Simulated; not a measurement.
# The cost of calculations on Al2H2F4

Al2H2F4 has 8 atoms, and is taken here as neutral and with spin multiplicity 1. A run at the CCSD(T)/def2-TZVPP level (236 basis functions) finished in 2.6 min, on 4 threads of an Arm Neoverse V1.

Neighbour distances: Al–Al 2.77 Å, Al–F 1.64 to 1.81 Å, Al–H 1.56 Å. Single points, computed with an electronic-structure code. Each run used 4 threads of an Arm Neoverse V1.

| Method | Basis | Energy (hartree) | Correlation energy (hartree) | HOMO–LUMO gap (eV) | Dipole (D) | Wall time | Notes |
| --- | --- | --- | --- | --- | --- | --- | --- |
| BLYP-D4 | def2-TZVPP (236 functions) | −885.98490 | – | 7.41 | – | 1.9 s |  |
| revPBE-D4 | def2-TZVPP (236 functions) | −885.74350 | – | 7.49 | – | 1.9 s |  |
| B97M-V | def2-TZVPP (236 functions) | −885.74060 | – | 7.98 | – | 7.5 s |  |
| r²SCAN-D4 | def2-TZVPP (236 functions) | −885.78612 | – | 8.27 | 2.13 | 4.9 s | also forces |
| CAM-B3LYP-D4 | def2-TZVPP (236 functions) | −885.93580 | – | 11.99 | – | 3.3 s |  |
| HSE06-D4 | def2-TZVPP (236 functions) | −885.35424 | – | 8.89 | – | 3.0 s |  |
| PBE0-D4 | def2-TZVPP (236 functions) | −885.38304 | – | 9.66 | – | 3.0 s |  |
| B2PLYP | def2-TZVPP (236 functions) | −885.56658 | – | – | – | 4.8 s | 14 frozen orbitals |
| MP2 | def2-QZVPP (428 functions) | −884.64549 | −1.27736 | – | – | 15 s | 14 frozen orbitals |
| RPA@PBE | def2-TZVPP (236 functions) | −885.02694 | −1.77436 | – | – | 4.2 s | 14 frozen orbitals |
| CCSD(T) | def2-TZVPP (236 functions) | −884.54201 | −1.21087 | – | – | 2.6 min | 14 frozen orbitals |

On like hardware and at like settings, B2PLYP/def2-TZVPP took about 2.5 times as long as BLYP-D4/def2-TZVPP, RPA@PBE/def2-TZVPP about 2.2 times and CCSD(T)/def2-TZVPP about 82 times. No ratio to BLYP-D4/def2-TZVPP is drawn for r²SCAN-D4/def2-TZVPP or MP2/def2-QZVPP, since the runs differ in settings.

The CCSD(T)/def2-TZVPP run was launched with `dft run in.yaml --threads 4 --pin off --events-out ev --progress --plain --max-ram 10444MiB`.

Each time is the wall time of a single run on a shared host, where other jobs can slow it. The program was a development build of December 2026, and later builds may differ in speed. Unless noted, its times include a search for a lower state from other starts. Results belong to these settings; their convergence is not shown here.
